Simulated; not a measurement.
# The cost of calculations on Zn36NO35

The system is a supercell of composition Zn36NO35 with a charge of −1 per cell. A run at the r²SCAN level (72 atoms, 2×2×2 shifted k mesh) needed 53 s, on 8 threads of an Intel Xeon Platinum 8559C (Emerald Rapids). Every run below took under a minute.

Cell: 72 atoms, edges of 9.840, 9.840 and 10.588 Å, angles of 90°, 90° and 120°, 12.33 Å³ per atom. Single points with forces, run with an electronic-structure code. Settings: a 2×2×2 shifted k mesh; no spin polarisation. Each run used 8 threads of an Intel Xeon Platinum 8559C (Emerald Rapids).

| Method | Basis | Gap (eV) | Largest force (eV/Å) | Wall time | Notes |
| --- | --- | --- | --- | --- | --- |
| PBE | PAW (an earlier set), 420 eV | 1.20 | 0.116 | 39 s | started from an earlier run; also populations and analysis of states |
| r²SCAN | PAW (an earlier set), 500 eV | 1.48 | 0.117 | 53 s |  |

No cost ratio is given, since the runs differ in settings.

The r²SCAN run was launched with `dft run input.yaml --threads 8 --pin off --max-ram 19783MiB --backend cpu --events-out ev --progress --plain --runs-dir out`.

Times are wall-clock times, each measured once on a shared host, where other jobs can slow it. The times of the program are those of a development build of December 2026. Gaps lie between the cell's highest filled and lowest empty level on the k mesh. Results belong to these settings; their convergence is not shown here.
